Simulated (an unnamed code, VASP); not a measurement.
# Cs2Pt: results and run times by method

The system is a periodic cell of composition Cs2Pt. A relaxation of cell and atoms at the r²SCAN+rVV10 level (6 atoms, 6×6×4 k mesh) took 2.1 h in VASP, with 1 MPI rank on an Intel Xeon.

Starting cell: 6 atoms, edges of 5.603, 5.603 and 7.817 Å, angles of 90°, 90° and 119.6°, 35.57 Å³ per atom. Relaxation of cell and atoms, computed with VASP 6.6.1. Settings: plane waves to 550 eV with PAW (Cs_sv, Pt); a 6×6×4 k mesh; no spin polarisation. r²SCAN+rVV10 took 2.1 h with 1 MPI rank on an Intel Xeon. Result: relaxed volume 36.67 Å³/atom, gap 2.03 eV.

The time of r²SCAN+rVV10 includes a first relaxation with PBE, which took 22 min.

Starting cell: 6 atoms, space group Cmc2_1, edges of 5.188, 5.188 and 9.232 Å, angles of 90°, 90° and 111.8°, 38.44 Å³ per atom. Relaxation of cell and atoms, run with the unnamed code. Settings: plane waves to 420 eV with PAW; a 4×4×2 k mesh; no spin polarisation. PBEsol result: relaxed volume 35.57 Å³/atom, gap 1.83 eV.

Each step of the r²SCAN+rVV10 run was launched with `mpirun -np 1 vasp_std > vasp.out`.

Times are wall-clock times, each measured once on a host shared with other jobs, which makes it rough. The unnamed code was a development build of December 2026. Gaps are read on the k mesh, which can miss the band edges. The results hold for the settings shown, and need not be converged.
